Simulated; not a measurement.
# How long does B3LYP take for GaPH4Cl2?

GaPH4Cl2 has 8 atoms, and is taken here as neutral and with spin multiplicity 1. A geometry optimisation at the B3LYP-D4/def2-SVP level (106 basis functions) finished in 61 s, on 2 threads of an Arm Neoverse V1. Every run below took under five minutes.

Neighbour distances at the start: Ga–Cl 2.16 Å, Ga–P 2.30 Å, P–H 1.43 Å, H–H 0.72 Å. No bond of normal length joins GaPH2Cl2 and H2, which come within 2.56 Å. Geometry optimisation, computed with an electronic-structure code. Settings: def2-SVP (106 functions). B3LYP-D4 took 61 s on 2 threads of an Arm Neoverse V1. Result: energy −3188.57642 hartree, dipole 2.10 D.

Neighbour distances at the start: Ga–Cl 2.17 Å, Ga–P 2.30 Å, P–H 1.44 Å, H–H 0.72 Å. No bond of normal length joins GaPH2Cl2 and H2, which come within 2.59 Å. Geometry optimisation, computed with an electronic-structure code. Settings: def2-SVP (106 functions). PBE took 17 s on 2 threads of an Intel Xeon 6975P-C (Granite Rapids). Result: energy −3187.62446 hartree, dipole 2.08 D.

The B3LYP-D4 run was launched with `dft run input.yaml --threads 2 --pin off --max-ram 3072MiB --backend cpu --events-out ev --progress --plain --runs-dir out`.

Each time is the wall time of a single run on a host shared with other jobs, which makes it rough. The times of the program are those of a development build of December 2026. Unless noted, its times include a search for a lower state from other starts. The results hold for the settings shown, and need not be converged.
